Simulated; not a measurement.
# What r²SCAN and PBE0 cost for CH2NaOSi

CH2NaOSi has 6 atoms, and is taken here with a charge of −1 and with spin multiplicity 3, which need not be its ground state. A run at the PBE0/def2-TZVPD level (173 basis functions) needed 13 s, on 2 threads of an Arm Neoverse V2. Every run below took under a minute.

Neighbour distances include: Na–Si 2.73 Å, Si–O 1.64 Å, Si–C 1.85 Å, Na–O 2.17 Å. Single point, computed with an electronic-structure code. Settings: def2-TZVPD (173 functions); unrestricted. PBE0 took 13 s on 2 threads of an Arm Neoverse V2. Result: energy −566.02716 hartree.

Another geometry was used too. Neighbour distances include: Na–Si 2.64 Å, Si–O 1.57 Å, Si–C 1.85 Å, Na–O 2.16 Å. Single point, run with an electronic-structure code. Settings: def2-SVPD (101 functions); unrestricted; no search from other starts. r²SCAN-D4 took 3.9 s on 2 threads of an Arm Neoverse V2. Result: energy −565.97542 hartree.

The PBE0/def2-TZVPD run was launched with `dft run input.yaml --threads 2 --pin off --max-ram 4350MiB --events-out events.jsonl --progress --plain --runs-dir runs`.

Each time is the wall time of a single run on a host shared with other jobs, which makes it rough. The program was a development build of December 2026, and later builds may differ in speed. Unless noted, its times include a search for a lower state from other starts. Results belong to these settings; their convergence is not shown here.
